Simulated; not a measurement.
# Timings for Ga2BOF: HF and r²SCAN

Ga2BOF has 5 atoms, and is taken here as neutral and with spin multiplicity 1. A run at the r²SCAN-D4/def2-SVP level (106 basis functions) finished in 9.9 s, on 1 thread of an AMD EPYC (Zen 3).

Neighbour distances: Ga–O 2.03 to 2.08 Å, Ga–B 2.27 Å, B–F 1.50 Å, B–O 1.39 Å. Single points, computed with an electronic-structure code. Each one ran with 1 thread of an AMD EPYC (Zen 3).
- r²SCAN-D4 (def2-SVP, 106 functions; no search from other starts): 9.9 s; energy −4048.95464 hartree, HOMO–LUMO gap 2.09 eV
- HF (STO-3G, 51 functions): 21 s; energy −3997.97764 hartree

No cost ratio is given, since the runs differ in settings.

The r²SCAN-D4/def2-SVP run was launched with `dft run input.yaml --threads 1 --pin off --max-ram 2610MiB --events-out events.jsonl --progress --plain --runs-dir runs`.

Each time is the wall time of a single run on a shared host, where other jobs can slow it. The program was a development build of December 2026, and later builds may differ in speed. Unless noted, its times include a search for a lower state from other starts. The results hold for the settings shown, and need not be converged.
